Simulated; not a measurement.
# How long does r²SCAN take for C5H8?

C5H8 (SMILES C[C]1C[C+]1C) has 13 atoms, and is taken here with a charge of +1 and with spin multiplicity 2. A run at the r²SCAN-D4/def2-SVP level (110 basis functions) took 3.6 s, on 2 threads of an Arm Neoverse V1.

Neighbour distances: C–C 1.36 to 1.48 Å, C–H 1.09 to 1.10 Å. Single points, run with an electronic-structure code. Settings: unrestricted. Each one ran with 2 threads of an Arm Neoverse V1.

| Method | Basis | Energy (hartree) | Wall time | Notes |
| --- | --- | --- | --- | --- |
| r²SCAN-D4 | def2-SVP (110 functions) | −194.69859 | 3.6 s | no search from other starts |
| HF | STO-3G (33 functions) | −191.35358 | 0.20 s |  |

No ratio is drawn from the two times, since the runs differ in settings.

The r²SCAN-D4/def2-SVP run was launched with `dft run input.yaml --threads 2 --pin off --max-ram 4350MiB --events-out events.jsonl --progress --plain --runs-dir runs`.

Times are wall-clock times, each measured once on a shared host, where other jobs can slow it. The times of the program are those of a development build of December 2026. Unless noted, its times include a search for a lower state from other starts. The results hold for the settings shown, and need not be converged.
